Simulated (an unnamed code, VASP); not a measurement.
# Timings for Cu3Ge: PBEsol, HSE06 and more

The system is a crystal of composition Cu3Ge. A run at the HSE06 level (8 atoms, 4×4×4 k mesh) finished in 21 s in the unnamed code, on 8 threads of an AMD EPYC 9R45 (Zen 5).

Cell: 8 atoms, space group Pmmn, edges of 4.158, 5.211 and 4.512 Å, angles of 90°, 12.22 Å³ per atom. Single points with forces and stress, computed with the unnamed code. Settings: no spin polarisation.
- PBEsol (plane waves to 420 eV with PAW (an earlier set); 14×10×12 mesh): 49 s on 4 threads of an Intel Xeon Platinum 8259CL (Cascade Lake); no gap, pressure 0.0 GPa, largest force 0.009 eV/Å
- r²SCAN (plane waves to 500 eV with PAW (an earlier set); 8×8×8 mesh): 40 s on 4 threads of an Intel Xeon Platinum 8259CL (Cascade Lake); no gap, pressure 2.1 GPa, largest force 0.043 eV/Å
- HSE06 (plane waves to 420 eV with PAW (an earlier set); 4×4×4 mesh): 21 s on 8 threads of an AMD EPYC 9R45 (Zen 5); no gap, pressure 5.6 GPa, largest force 0.082 eV/Å

No ratio to PBEsol is drawn for r²SCAN or HSE06, since the runs differ in hardware or settings.

Starting cell: 8 atoms, space group Pmmn, edges of 5.220, 4.107 and 4.507 Å, angles of 90°, 12.08 Å³ per atom. Relaxation of the atoms, run with VASP 6.6.1. Settings: plane waves to 520 eV with PAW (Cu, Ge_d); a 4×6×4 k mesh; no spin polarisation; r²SCAN with 4 MPI ranks on an Intel Xeon 6975P-C (Granite Rapids). Result: no gap.

The HSE06 run was launched with `dft run input.yaml --threads 8 --pin off --max-ram 22528MiB --backend cpu --events-out ev --progress --plain --runs-dir out`.

Each time is the wall time of a single run on a shared host, where other jobs can slow it. The unnamed code was a development build of December 2026, and later builds may differ in speed. Results belong to these settings; their convergence is not shown here.
